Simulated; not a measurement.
What PBE and CCSD(T) cost for GaBH

GaBH has 3 atoms, and is taken here with a charge of +1 and with spin multiplicity 5, which need not be its ground state. A run at the CCSD(T)/def2-QZVPP level (176 basis functions) finished in 40 s, on 1 thread of an Arm Neoverse V1.

Neighbour distances: Ga–B 1.93 Å, B–H 1.18 Å. Single points, computed with an electronic-structure code. Settings: def2-QZVPP (176 functions). Each one ran with 1 thread of an Arm Neoverse V1.

Method   Energy (hartree)  Correlation energy (hartree)  Wall time  Notes
BLYP     −1949.81716       –                             7.5 s      unrestricted
PBE      −1949.42417       –                             7.0 s      unrestricted
B97M-V   −1949.38657       –                             16 s       unrestricted
r²SCAN   −1949.73477       –                             9.5 s      unrestricted
HF       −1948.05291       –                             5.5 s      unrestricted
B3LYP    −1949.80245       –                             7.0 s      unrestricted
PBE0     −1949.46591       –                             6.0 s      unrestricted
ωB97M-V  −1949.62034       –                             18 s       unrestricted
B2PLYP   −1949.30872       –                             12 s       15 frozen orbitals; unrestricted
CCSD(T)  −1948.15726       −0.10636                      40 s       15 frozen orbitals; restricted open-shell

No ratio to PBE is drawn for the higher levels, because of different settings or searches for a lower state. The T1 diagnostic reaches 0.069, so coupled cluster is less dependable here than usual.

The CCSD(T) run was launched with:
    dft run in.yaml --threads 1 --pin off --events-out ev --progress --plain --max-ram 2393MiB

Each time is the wall time of a single run on a host shared with other jobs, which makes it rough. The times of the program are those of a development build of December 2026. Unless noted, its times include a search for a lower state from other starts. Results belong to these settings; their convergence is not shown here.
